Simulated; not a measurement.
# AgPBrF3 at 2 levels of theory: results, times and hardware

AgPBrF3 has 6 atoms, and is taken here with a charge of −1 and with spin multiplicity 2. A run at the PBE0/def2-TZVPD level (260 basis functions) finished in 43 s, on 2 threads of an Arm Neoverse V1. Every run below took under five minutes.

Neighbour distances: Ag–Br 2.39 Å, Ag–P 2.31 Å, P–F 1.57 Å. Single point, computed with an electronic-structure code. Settings: def2-TZVPD (260 functions); unrestricted; no search from other starts; core potential. PBE0 took 43 s on 2 threads of an Arm Neoverse V1. Result: energy −3361.66958 hartree.

Another geometry was used too. Neighbour distances: Ag–Br 2.39 Å, Ag–P 2.29 Å, P–F 1.55 Å. Single point, run with an electronic-structure code. Settings: x2c-TZVPPall (262 functions); unrestricted. wPBEh took 99 s on 4 threads of an Arm Neoverse V2. Result: energy −8563.02952 hartree.

The PBE0/def2-TZVPD run was launched with `dft run input.yaml --threads 2 --pin off --max-ram 5220MiB --events-out events.jsonl --progress --plain --runs-dir runs`.

Times are wall-clock times, each measured once on a shared host, where other jobs can slow it. The times of the program are those of a development build of December 2026. Unless noted, its times include a search for a lower state from other starts. The results hold for the settings shown, and need not be converged.
